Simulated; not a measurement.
# How long does r²SCAN take for Li3SbS4?

The system is a crystal of composition Li3SbS4. A relaxation of cell and atoms at the r²SCAN+rVV10 level (8 atoms, 4×4×6 k mesh) finished in 43 s, on 4 threads of an Arm Neoverse V1. Every run below took under a minute.

Starting cell: 8 atoms, space group Cmmm, edges of 6.309, 6.309 and 3.623 Å, angles of 90°, 90° and 107.7°, 17.17 Å³ per atom. Relaxation of cell and atoms, computed with an electronic-structure code. Further output: fields on a grid. Settings: plane waves to 500 eV with PAW; a 4×4×6 k mesh; no spin polarisation. r²SCAN+rVV10 took 43 s on 4 threads of an Arm Neoverse V1. Result: relaxed volume 17.44 Å³/atom, no gap.

Starting cell: 8 atoms, space group Cmmm, edges of 6.820, 6.820 and 3.957 Å, angles of 90°, 90° and 109.7°, 21.66 Å³ per atom. Relaxation of cell and atoms, computed with an electronic-structure code. Further output: fields on a grid. Settings: plane waves to 420 eV with PAW; a 4×4×6 k mesh; no spin polarisation. PBEsol took 25 s on 4 threads of an Arm Neoverse V1. Result: relaxed volume 17.17 Å³/atom, no gap.

The r²SCAN+rVV10 run was launched with `dft run input.yaml --threads 4 --pin off --max-ram 4608MiB --backend cpu --events-out ev --progress --plain --runs-dir out`.

Times are wall-clock times, each measured once on a host shared with other jobs, which makes it rough. The program was a development build of December 2026, and later builds may differ in speed. Results belong to these settings; their convergence is not shown here.
